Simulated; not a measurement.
# What HF and r²SCAN cost for AlNH2O

AlNH2O (SMILES [NH]1[O][AlH]1) has 5 atoms, and is taken here as neutral and with spin multiplicity 1. A run at the r²SCAN-D4/def2-SVP level (56 basis functions) needed 0.36 s, on 2 threads of an Intel Xeon 6975P-C (Granite Rapids).

Neighbour distances include: Al–O 1.66 Å, Al–N 1.75 Å, N–O 1.59 Å, Al–H 1.50 Å. Single points, computed with an electronic-structure code. Each one ran with 2 threads of an Intel Xeon 6975P-C (Granite Rapids).
- r²SCAN-D4 (def2-SVP, 56 functions; no search from other starts): 0.36 s; energy −373.25034 hartree, HOMO–LUMO gap 3.39 eV
- HF (STO-3G, 21 functions): 0.06 s; energy −367.67459 hartree

No cost ratio is given, since the runs differ in settings.

The r²SCAN-D4/def2-SVP run was launched with `dft run input.yaml --threads 2 --pin off --max-ram 4350MiB --events-out events.jsonl --progress --plain --runs-dir runs`.

Each time is the wall time of a single run on a shared host, where other jobs can slow it. The program was a development build of December 2026, and later builds may differ in speed. Unless noted, its times include a search for a lower state from other starts. Results belong to these settings; their convergence is not shown here.
